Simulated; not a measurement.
What PBE and CCSD(T) cost for C3H4ClN

C3H4ClN (SMILES C=CC#N.Cl) has 9 atoms, and is taken here as neutral and with spin multiplicity 1. A run at the CCSD(T)/def2-TZVPPD level (267 basis functions) needed 2.6 min, on 4 threads of an Arm Neoverse V2.

Neighbour distances: C–N 1.15 Å, C–C 1.33 to 1.42 Å, Cl–H 1.30 Å, C–H 1.08 Å. No bond of normal length joins HCl and C3H3N, which come within 1.94 Å. Single points, run with an electronic-structure code. Each run used 4 threads of an Arm Neoverse V2.

Method     Basis                        Energy (hartree)  Correlation energy (hartree)  Wall time  Notes
BLYP-D4    def2-TZVPPD (267 functions)  −631.68042        –                             2.2 s
PBE-D4     def2-TZVPPD (267 functions)  −631.32356        –                             1.9 s
B97M-V     def2-TZVPPD (267 functions)  −631.59977        –                             8.5 s
r²SCAN-D4  def2-TZVPPD (267 functions)  −631.59006        –                             4.1 s
HF         STO-3G (33 functions)        −622.77195        –                             0.10 s
B3LYP-D4   def2-TZVPPD (267 functions)  −631.75701        –                             2.8 s
HSE06-D4   def2-TZVPPD (267 functions)  −631.34831        –                             2.7 s
ωB97M-V    def2-TZVPPD (267 functions)  −631.63234        –                             8.0 s
B2PLYP     def2-TZVPPD (267 functions)  −631.45563        –                             6.5 s      9 frozen orbitals
MP2        def2-QZVPPD (463 functions)  −630.88098        −0.92442                      22 s       9 frozen orbitals
CCSD(T)    def2-TZVPPD (267 functions)  −630.88167        −0.94418                      2.6 min    9 frozen orbitals

On like hardware and at like settings, ωB97M-V/def2-TZVPPD took about 4.3 times as long as PBE-D4/def2-TZVPPD, B2PLYP/def2-TZVPPD about 3.5 times and CCSD(T)/def2-TZVPPD about 85 times. No ratio to PBE-D4/def2-TZVPPD is drawn for MP2/def2-QZVPPD, since the runs differ in settings.

The CCSD(T)/def2-TZVPPD run was launched with:
    dft run in.yaml --threads 4 --pin off --events-out ev --progress --plain --max-ram 9574MiB

Each time is the wall time of a single run on a host shared with other jobs, which makes it rough. The program was a development build of December 2026, and later builds may differ in speed. Unless noted, its times include a search for a lower state from other starts. Results belong to these settings; their convergence is not shown here.
